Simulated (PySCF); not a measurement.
# Timings for C6H5OS: WP04 and PBE0

C6H5OS (SMILES C=Cc1csc([O-])c1) has 13 atoms, and is taken here with a charge of −1 and with spin multiplicity 1. An NMR calculation at the PBE0/pcSseg-1 level (168 basis functions) needed 37 s in PySCF, on 1 thread of an Arm Neoverse N1. Every run below took under a minute.

Neighbour distances: C–S 1.73 to 1.88 Å, C–O 1.23 Å, C–C 1.33 to 1.44 Å, C–H 1.08 to 1.09 Å. NMR calculations, run with PySCF 2.14.0 (with in-house routines). Settings: pcSseg-1 (168 functions); density fitting. Hardware for each run: 1 thread of an Arm Neoverse N1.
- PBE0 (also field gradients and a triplet excitation): 37 s; mean C shielding 60.5 ppm, mean H shielding 26.79 ppm, HOMO–LUMO gap 3.81 eV
- WP04: 30 s; mean C shielding 48.0 ppm, mean H shielding 27.38 ppm, HOMO–LUMO gap 2.95 eV

No cost ratio is given, since the runs differ in settings.

Each time is the wall time of a single run on a shared host, where other jobs can slow it. Results belong to these settings; their convergence is not shown here.
